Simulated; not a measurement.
# What r²SCAN and CCSD(T) cost for C5H2BrNS

C5H2BrNS (SMILES N#Cc1cscc1Br) has 10 atoms, and is taken here as neutral and with spin multiplicity 1. A run at the CCSD(T)/def2-SVP level (144 basis functions) finished in 65 s, on 2 threads of an Arm Neoverse V1. Every run below took under five minutes.

Neighbour distances include: C–Br 1.87 Å, C–S 1.71 to 1.72 Å, C–N 1.16 Å, C–C 1.37 to 1.44 Å. Single points, run with an electronic-structure code. Each run used 2 threads of an Arm Neoverse V1.
- MP2 (def2-TZVPP, 304 functions; 20 frozen orbitals): 21 s; energy −3216.37709 hartree, correlation energy −1.41039 hartree
- CCSD(T) (def2-SVP, 144 functions; 20 frozen orbitals): 65 s; energy −3215.46289 hartree, correlation energy −1.23126 hartree

No cost ratio is given, since the runs differ in settings.

Another geometry was used too. Neighbour distances include: C–Br 1.89 Å, C–S 1.71 to 1.72 Å, C–N 1.15 Å, C–C 1.36 to 1.43 Å. Single point, computed with an electronic-structure code. Settings: def2-SVP (144 functions); no search from other starts. r²SCAN-D4 took 3.9 s on 2 threads of an Arm Neoverse V1. Result: energy −3218.01055 hartree, HOMO–LUMO gap 4.26 eV.

The CCSD(T)/def2-SVP run was launched with `dft run input.yaml --threads 2 --pin off --max-ram 5220MiB --events-out events.jsonl --progress --plain --runs-dir runs`.

Each time is the wall time of a single run on a host shared with other jobs, which makes it rough. The times of the program are those of a development build of December 2026. Unless noted, its times include a search for a lower state from other starts. The results hold for the settings shown, and need not be converged.
